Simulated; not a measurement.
# SiN2H5O: results and run times by method

SiN2H5O has 9 atoms, and is taken here as neutral and with spin multiplicity 2. A run at the MP2/def2-SVP level (85 basis functions) needed 1.4 s, on 1 thread of an Arm Neoverse V2. Every run below took under ten seconds.

Neighbour distances: Si–O 1.69 Å, Si–N 1.73 Å, O–H 0.96 Å, N–H 1.01 to 1.02 Å. Single points, run with an electronic-structure code. Settings: def2-SVP (85 functions); unrestricted. Hardware for each run: 1 thread of an Arm Neoverse V2.
- PBE: 3.3 s; energy −476.67887 hartree
- HF: 1.3 s; energy −475.43054 hartree
- B3LYP: 4.2 s; energy −477.06071 hartree
- MP2 (8 frozen orbitals): 1.4 s; energy −476.03908 hartree, correlation energy −0.60854 hartree

No ratio to PBE is drawn for B3LYP or MP2, because of searches for a lower state.

The MP2 run was launched with `dft run job.yaml --threads 1 --pin off --max-ram 3480MiB --events-out events.jsonl --progress --plain --runs-dir runs`.

Each time is the wall time of a single run on a host shared with other jobs, which makes it rough. The program was a development build of December 2026, and later builds may differ in speed. Unless noted, its times include a search for a lower state from other starts. Results belong to these settings; their convergence is not shown here.
